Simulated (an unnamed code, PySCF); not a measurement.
What MP2 cost for C8H7N

C8H7N (SMILES Cc1ccccc1C#N) has 16 atoms, and is taken here as neutral and with spin multiplicity 1. A run at the MP2/def2-TZVPP level (377 basis functions) finished in 26 s in the unnamed code, on 2 threads of an Arm Neoverse V2.

Neighbour distances: C–N 1.16 Å, C–C 1.39 to 1.50 Å, C–H 1.09 to 1.10 Å. Single points, computed with the unnamed code. Hardware for each run: 2 threads of an Arm Neoverse V2.

Method   Basis                       Energy (hartree)  Correlation energy (hartree)  HOMO–LUMO gap (eV)  Dipole (D)  Wall time  Notes
PBE0     def2-SVPD (236 functions)   −363.12586        –                             5.99                4.37        14 s       also forces
MP2      def2-TZVPP (377 functions)  −363.04905        −1.44945                      –                   –           26 s       9 frozen orbitals
CCSD(T)  def2-SVP (161 functions)    −362.50212        −1.29990                      –                   –           1.8 min    9 frozen orbitals

No ratio to PBE0/def2-SVPD is drawn for MP2/def2-TZVPP or CCSD(T)/def2-SVP, since the runs differ in settings.

Another geometry was used too. Neighbour distances: C–N 1.15 Å, C–C 1.38 to 1.49 Å, C–H 1.08 to 1.09 Å. NMR calculations, computed with PySCF 2.14.0 (with in-house routines). Settings: pcSseg-2 (422 functions); density fitting. Each run used 2 threads of an AMD EPYC 9B45 (Zen 5).

Method  Mean C shielding (ppm)  Mean H shielding (ppm)  HOMO–LUMO gap (eV)
KT3     69.7                    26.28                   4.29
B97-2   64.2                    26.14                   5.80

Another geometry was used too. Neighbour distances: C–N 1.15 Å, C–C 1.38 to 1.50 Å, C–H 1.08 to 1.09 Å. Single point, run with the unnamed code. Settings: def2-SVP (161 functions); no search from other starts. r²SCAN-D4 took 4.2 s on 2 threads of an Arm Neoverse V2. Result: energy −363.32778 hartree, HOMO–LUMO gap 4.58 eV.

The MP2/def2-TZVPP run was launched with:
    dft run input.yaml --threads 2 --pin off --max-ram 5220MiB --events-out events.jsonl --progress --plain --runs-dir runs

Times are wall-clock times, each measured once on a host shared with other jobs, which makes it rough. The times of the unnamed code are those of a development build of December 2026. Unless noted, its times include a search for a lower state from other starts. The results hold for the settings shown, and need not be converged.
